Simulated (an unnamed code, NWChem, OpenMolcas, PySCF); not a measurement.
Timings for BSiH4OF: PBE, CCSD(T) and more

BSiH4OF (SMILES FBO[SiH3]) has 8 atoms, and is taken here as neutral and with spin multiplicity 1. A run at the CCSD(T)/cc-pV(Q+d)Z level (349 basis functions) took 8.5 s in the unnamed code, on one NVIDIA H100 GPU and 2 threads of an AMD EPYC 7R13 (Zen 3).

Neighbour distances include: Si–O 1.66 Å, B–F 1.32 Å, B–O 1.34 Å, Si–H 1.48 Å. Single points, computed with the unnamed code.

Method      Basis                        Energy (hartree)  Correlation energy (hartree)  HOMO–LUMO gap (eV)  Dipole (D)  Wall time  Hardware                                            Notes
LDA         def2-TZVPP (191 functions)   −489.40371        –                             6.84                –           2.0 s      2 threads, AMD EPYC 7R13 (Zen 3)
revPBE-D4   def2-TZVPP (191 functions)   −491.92793        –                             7.11                –           2.5 s      2 threads, AMD EPYC 7R13 (Zen 3)
B97M-V      def2-TZVPP (191 functions)   −491.92899        –                             7.74                –           8.0 s      2 threads, AMD EPYC 7R13 (Zen 3)
r²SCAN-D4   def2-TZVPP (191 functions)   −491.92909        –                             7.84                1.76        4.8 s      2 threads, AMD EPYC 7R13 (Zen 3)                    also forces
HSE06-D4    def2-TZVPP (191 functions)   −491.69893        –                             8.68                –           3.8 s      2 threads, AMD EPYC 7R13 (Zen 3)
PBE0-D4     def2-TZVPP (191 functions)   −491.71521        –                             9.47                –           3.4 s      2 threads, AMD EPYC 7R13 (Zen 3)
r²SCAN0-D4  def2-TZVPP (191 functions)   −491.90193        –                             10.00               –           6.0 s      2 threads, AMD EPYC 7R13 (Zen 3)
PBE-QIDH    def2-TZVPP (191 functions)   −491.60647        –                             –                   –           6.0 s      2 threads, AMD EPYC 7R13 (Zen 3)                    8 frozen orbitals
RPA@PBE     def2-TZVPP (191 functions)   −491.60164        −1.14980                      –                   –           10 s       2 threads, AMD EPYC 7R13 (Zen 3)                    8 frozen orbitals
CCSD(T)     def2-SVP (80 functions)      −490.74190        −0.59413                      –                   –           3.8 s      2 threads, AMD EPYC 7R13 (Zen 3)                    8 frozen orbitals
CCSD(T)     cc-pV(Q+d)Z (349 functions)  −491.33502        −0.81437                      –                   –           8.5 s      1 × NVIDIA H100 + 2 threads, AMD EPYC 7R13 (Zen 3)  8 frozen orbitals

No ratio to LDA/def2-TZVPP is drawn for the higher levels, because of different hardware or settings or possibly different loads on the hosts. A busy host probably lengthened the runs of LDA/def2-TZVPP and RPA@PBE/def2-TZVPP.

Neighbour distances include: Si–O 1.66 Å, B–F 1.32 Å, B–O 1.34 Å, Si–H 1.48 Å. Single points, run with PySCF 2.14.0. Each one ran with 1 thread of an Intel Xeon at 2.7 GHz.

Method   Basis                      Energy (hartree)  Correlation energy (hartree)  HOMO–LUMO gap (eV)  Dipole (D)  Notes
PBE      6-311+G** (120 functions)  −491.63561        –                             6.93                2.01
r²SCAN   6-311+G** (120 functions)  −491.88898        –                             7.75                2.03
PBE0     6-311+G** (120 functions)  −491.67289        –                             9.25                2.14
MP2      def2-SVP (80 functions)    −490.69564        −0.54786                      –                   –           8 frozen orbitals; also forces
CCSD(T)  6-311+G** (120 functions)  −491.09990        −0.64030                      –                   –           8 frozen orbitals

The geometry is the same as just above. Single points, computed with OpenMolcas 26.06. Settings: 6-311+G** (120 functions). Each run used 1 thread of an Intel Xeon Platinum 8259CL (Cascade Lake).

Method   Energy (hartree)  Correlation energy (hartree)  HOMO–LUMO gap (eV)  Dipole (D)  Notes
PBE      −491.63561        –                             6.93                2.01        also forces
r²SCAN   −491.88899        –                             7.75                2.03        also forces
HF       −490.45959        –                             14.57               2.34        also forces
B3LYP    −492.04723        –                             8.83                2.13        also forces
B2PLYP   −491.73377        –                             –                   –           8 frozen orbitals
MP2      −491.05354        −0.59395                      –                   –           8 frozen orbitals
CCSD(T)  −491.09990        −0.64030                      –                   –           8 frozen orbitals; Cholesky decomposition

The geometry is the same as just above. Single points with forces, computed with NWChem 7.3.0. Settings: 6-311+G** (120 functions). Each one ran with 1 thread of an Intel Xeon Platinum 8259CL (Cascade Lake).

Method  Energy (hartree)  Correlation energy (hartree)  HOMO–LUMO gap (eV)  Dipole (D)  Notes
PBE     −491.63561        –                             –                   2.01
HF      −490.45959        –                             14.57               2.34
B3LYP   −492.04723        –                             8.83                2.13
MP2     −491.05354        −0.59395                      –                   –           8 frozen orbitals

The CCSD(T)/cc-pV(Q+d)Z run was launched with:
    dft run in.yaml --threads 2 --pin off --events-out ev --progress --plain --max-ram 32768MiB --backend cuda --devices 0, --max-vram 18GiB

Each time is the wall time of a single run on a host shared with other jobs, which makes it rough. Other jobs may have used the GPU too. The unnamed code was a development build of December 2026, and later builds may differ in speed. Unless noted, its times include a search for a lower state from other starts. The results hold for the settings shown, and need not be converged.
